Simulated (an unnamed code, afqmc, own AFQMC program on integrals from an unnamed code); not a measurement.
# The cost of calculations on SiO

SiO has 2 atoms, and is taken here with a charge of +1 and with spin multiplicity 4, which need not be its ground state. A run at the CCSDT(Q)/cc-pVTZ level (64 basis functions) needed 92 s in the unnamed code, on 1 thread of an Intel Xeon 6975P-C (Granite Rapids).

Neighbour distances: Si–O 1.71 Å. The geometry need not be a minimum. Single points, run with the unnamed code.

| Method | Basis | Energy (hartree) | Correlation energy (hartree) | Wall time | Hardware | Notes |
| --- | --- | --- | --- | --- | --- | --- |
| PBE | cc-pVTZ (64 functions) | −363.97644 | – | 2.9 s | 1 thread, Intel Xeon 6975P-C (Granite Rapids) | unrestricted |
| revPBE | cc-pVTZ (64 functions) | −364.12495 | – | 3.3 s | 1 thread, Intel Xeon 6975P-C (Granite Rapids) | unrestricted |
| r²SCAN | cc-pVTZ (64 functions) | −364.14220 | – | 7.0 s | 1 thread, Intel Xeon 6975P-C (Granite Rapids) | unrestricted; also forces |
| HF | cc-pVTZ (64 functions) | −363.37382 | – | 2.0 s | 1 thread, Intel Xeon 6975P-C (Granite Rapids) | unrestricted |
| B3LYP | cc-pVTZ (64 functions) | −364.21711 | – | 0.88 s | 1 thread, Intel Xeon 6975P-C (Granite Rapids) | unrestricted |
| CAM-B3LYP | cc-pVTZ (64 functions) | −364.17811 | – | 3.5 s | 1 thread, Intel Xeon 6975P-C (Granite Rapids) | unrestricted |
| ωB97M-V | cc-pVTZ (64 functions) | −364.15977 | – | 10 s | 1 thread, Intel Xeon 6975P-C (Granite Rapids) | unrestricted; also forces |
| B2PLYP | cc-pVTZ (64 functions) | −364.03642 | – | 3.8 s | 1 thread, Intel Xeon 6975P-C (Granite Rapids) | 6 frozen orbitals; unrestricted |
| MP2 | def2-SVPD (47 functions) | −363.35779 | −0.17927 | 2.2 s | 1 thread, Arm Neoverse V1 | 6 frozen orbitals; unrestricted |
| RPA@PBE | cc-pVTZ (64 functions) | −363.77261 | −0.42756 | 6.5 s | 1 thread, Intel Xeon 6975P-C (Granite Rapids) | 6 frozen orbitals; unrestricted |
| SC-NEVPT2(5,5) | cc-pVDZ (32 functions) | −363.50937 | – | 1.8 s | 1 thread, AMD EPYC 7R13 (Zen 3) | frozen core; restricted open-shell |
| CCSD(T) | cc-pVTZ (64 functions) | −363.62919 | −0.25536 | 18 s | 1 thread, Intel Xeon 6975P-C (Granite Rapids) | 6 frozen orbitals; unrestricted; also forces |
| CCSD(T) | def2-QZVPP (127 functions) | −363.65817 | −0.27220 | 32 s | 1 × NVIDIA H100 + 2 threads, AMD EPYC 7R13 (Zen 3) | 6 frozen orbitals; unrestricted |
| CCSDT | 6-31++G** (42 functions) | −363.50458 | −0.19798 | 3.2 s | 1 thread, Intel Xeon 6975P-C (Granite Rapids) | 6 frozen orbitals; unrestricted; no search from other starts; density fitting |
| CCSDT(Q) | cc-pVTZ (64 functions) | −363.63682 | −0.26299 | 92 s | 1 thread, Intel Xeon 6975P-C (Granite Rapids) | 6 frozen orbitals; unrestricted |
| full CI | 6-31G (22 functions) | −363.40203 | – | 16 s | 1 thread, Intel Xeon 6975P-C (Granite Rapids) | 6 frozen orbitals; restricted open-shell |

No ratio to PBE/cc-pVTZ is drawn for the higher levels, because of different hardware or settings or searches for a lower state. CCSDT(Q)/cc-pVTZ lies 7.63 millihartree below CCSD(T)/cc-pVTZ.

Another geometry was used too. Neighbour distances: Si–O 1.72 Å. Single point, computed with afqmc (an in-house AFQMC program). Settings: 6-31G (22 functions); unrestricted; 9 correlated electrons; integrals made beforehand. AFQMC/HF (phaseless, with the HF trial state; statistical error 1.03 millihartree) result: energy −363.38725 hartree.

Another geometry was used too. No bond of normal length joins Si and O, which come within 2.37 Å. The geometry need not be a minimum. Single points, run with the unnamed code. Settings: cc-pVDZ (32 functions); unrestricted.

| Method | Energy (hartree) | Correlation energy (hartree) | Wall time | Hardware | Notes |
| --- | --- | --- | --- | --- | --- |
| PBE | −363.93528 | – | 2.5 s | 1 thread, AMD EPYC 7R13 (Zen 3) |  |
| CCSDTQ | −363.55493 | −0.18025 | 23 s | 1 × NVIDIA H100 + 2 threads, AMD EPYC 7R13 (Zen 3) | 6 frozen orbitals |

No ratio is drawn from the two times, since the runs differ in hardware.

The CCSDT(Q)/cc-pVTZ run was launched with `dft run in.yaml --threads 1 --pin off --events-out ev --progress --plain --max-ram 2393MiB`.

Each time is the wall time of a single run on a shared host, where other jobs can slow it. Other jobs may have used the GPU too. The times of the unnamed code are those of a development build of December 2026. Unless noted, its times include a search for a lower state from other starts. The results hold for the settings shown, and need not be converged.
